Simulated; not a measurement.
CH6FGaN at 2 levels of theory: results, times and hardware

CH6FGaN has 10 atoms, and is taken here with a charge of +1 and with spin multiplicity 1. A run at the r²SCAN-D4/def2-SVP level (104 basis functions) took 1.1 s, on 2 threads of an Intel Xeon 6975P-C (Granite Rapids).

Neighbour distances: C–N 1.34 Å, F–H 0.95 Å, N–H 1.01 Å, C–H 1.08 Å. No bond of normal length joins CH4N, HF, Ga and H, which come within 1.94 Å. Single points, computed with an electronic-structure code. Each run used 2 threads of an Intel Xeon 6975P-C (Granite Rapids).

Method     Basis                     Energy (hartree)  HOMO–LUMO gap (eV)  Wall time  Notes
r²SCAN-D4  def2-SVP (104 functions)  −2120.34414       2.97                1.1 s      no search from other starts
HF         STO-3G (39 functions)     −2093.14044       –                   0.52 s

No cost ratio is given, since the runs differ in settings.

The r²SCAN-D4/def2-SVP run was launched with:
    dft run input.yaml --threads 2 --pin off --max-ram 4350MiB --events-out events.jsonl --progress --plain --runs-dir runs

Times are wall-clock times, each measured once on a shared host, where other jobs can slow it. The times of the program are those of a development build of December 2026. Unless noted, its times include a search for a lower state from other starts. Results belong to these settings; their convergence is not shown here.
